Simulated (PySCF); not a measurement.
# C3H8NS at 3 levels of theory: results, times and hardware

C3H8NS (SMILES CN(C)C=[SH+]) has 13 atoms, and is taken here with a charge of +1 and with spin multiplicity 1. A run at the LC-ωPBE/ma-def2-TZVP level (229 basis functions) needed 21 s in PySCF, on 1 thread of an Arm Neoverse V2. Every run below took under a minute.

Neighbour distances: C–S 1.71 Å, C–N 1.30 to 1.46 Å, S–H 1.35 Å, C–H 1.10 Å. Single points, run with PySCF 2.14.0 (with in-house routines). Settings: density fitting. Each run used 1 thread of an Arm Neoverse V2.
- OPBE (def2-TZVP, 209 functions): 18 s; energy −571.80378 hartree, HOMO–LUMO gap 4.19 eV
- LC-ωPBE (ma-def2-TZVP, 229 functions): 21 s; energy −571.66894 hartree, HOMO–LUMO gap 10.99 eV
- ωB97X-D3(BJ) (def2-TZVP, 209 functions): 8.6 s; energy −571.99415 hartree, HOMO–LUMO gap 10.65 eV

At the same numerical settings on the same kind of machine, ωB97X-D3(BJ)/def2-TZVP took about 0.47 times as long as OPBE/def2-TZVP. A ratio under one can come from fewer iterations or a quieter host. No ratio to OPBE/def2-TZVP is drawn for LC-ωPBE/ma-def2-TZVP, since the runs differ in settings.

Times are wall-clock times, each measured once on a host shared with other jobs, which makes it rough. The results hold for the settings shown, and need not be converged.
